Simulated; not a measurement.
# What LDA and CCSD(T) cost for CH8BNSi

CH8BNSi (SMILES B[SiH2]CN) has 12 atoms, and is taken here as neutral and with spin multiplicity 1. A run at the CCSD(T)/def2-TZVPP level (247 basis functions) took 11 min, on 2 threads of an Arm Neoverse V1.

Neighbour distances include: Si–C 1.89 Å, B–Si 2.01 Å, C–N 1.46 Å, Si–H 1.49 to 1.50 Å. Single points, run with an electronic-structure code. Each one ran with 2 threads of an Arm Neoverse V1.

| Method | Basis | Energy (hartree) | Correlation energy (hartree) | HOMO–LUMO gap (eV) | Dipole (D) | Wall time | Notes |
| --- | --- | --- | --- | --- | --- | --- | --- |
| LDA | def2-TZVPP (247 functions) | −409.68831 | – | 1.94 | – | 2.0 s |  |
| revPBE-D4 | def2-TZVPP (247 functions) | −411.93943 | – | 2.17 | – | 3.2 s |  |
| B97M-V | def2-TZVPP (247 functions) | −411.94205 | – | 2.76 | – | 14 s |  |
| r²SCAN-D4 | def2-TZVPP (247 functions) | −411.90985 | – | 2.72 | 1.55 | 7.5 s | also forces |
| HSE06-D4 | def2-TZVPP (247 functions) | −411.72872 | – | 3.75 | – | 4.8 s |  |
| LC-ωPBE | def2-TZVPP (247 functions) | −411.84743 | – | 9.68 | – | 4.1 s |  |
| PBE0-D4 | def2-TZVPP (247 functions) | −411.74377 | – | 4.54 | – | 4.1 s |  |
| PBE-QIDH | def2-TZVPP (247 functions) | −411.63482 | – | – | – | 9.0 s | 8 frozen orbitals |
| MP2 | def2-QZVPP (481 functions) | −411.27575 | −0.65914 | – | – | 35 s | 8 frozen orbitals |
| RPA@PBE | def2-TZVPP (247 functions) | −411.65525 | −1.09991 | – | – | 8.0 s | 8 frozen orbitals |
| CCSD(T) | def2-TZVPP (247 functions) | −411.29910 | −0.69755 | – | – | 11 min | 8 frozen orbitals |

With matching settings and hardware, PBE-QIDH/def2-TZVPP took about 4.5 times as long as LDA/def2-TZVPP, RPA@PBE/def2-TZVPP about 4.0 times and CCSD(T)/def2-TZVPP about 320 times. No ratio to LDA/def2-TZVPP is drawn for r²SCAN-D4/def2-TZVPP or MP2/def2-QZVPP, since the runs differ in settings.

The CCSD(T)/def2-TZVPP run was launched with `dft run in.yaml --threads 2 --pin off --events-out ev --progress --plain --max-ram 4352MiB`.

Each time is the wall time of a single run on a shared host, where other jobs can slow it. The times of the program are those of a development build of December 2026. Unless noted, its times include a search for a lower state from other starts. The results hold for the settings shown, and need not be converged.
